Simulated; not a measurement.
# The cost of calculations on CH6AlLiOSi

CH6AlLiOSi has 11 atoms, and is taken here as neutral and with spin multiplicity 1. A run at the r²SCAN-D4/def2-SVP level (103 basis functions) took 1.6 s, on 2 threads of an Intel Xeon Platinum 8375C (Ice Lake).

Neighbour distances include: Si–O 1.71 Å, Al–O 1.64 Å, Si–C 1.85 Å, Li–Si 2.67 Å. Single points, run with an electronic-structure code. Each one ran with 2 threads of an Intel Xeon Platinum 8375C (Ice Lake).

| Method | Basis | Energy (hartree) | Wall time | Notes |
| --- | --- | --- | --- | --- |
| r²SCAN-D4 | def2-SVP (103 functions) | −656.07153 | 1.6 s | no search from other starts |
| HF | STO-3G (39 functions) | −646.76523 | 0.18 s |  |

No ratio is drawn from the two times, since the runs differ in settings.

The r²SCAN-D4/def2-SVP run was launched with `dft run input.yaml --threads 2 --pin off --max-ram 4350MiB --events-out events.jsonl --progress --plain --runs-dir runs`.

Times are wall-clock times, each measured once on a host shared with other jobs, which makes it rough. The times of the program are those of a development build of December 2026. Unless noted, its times include a search for a lower state from other starts. The results hold for the settings shown, and need not be converged.
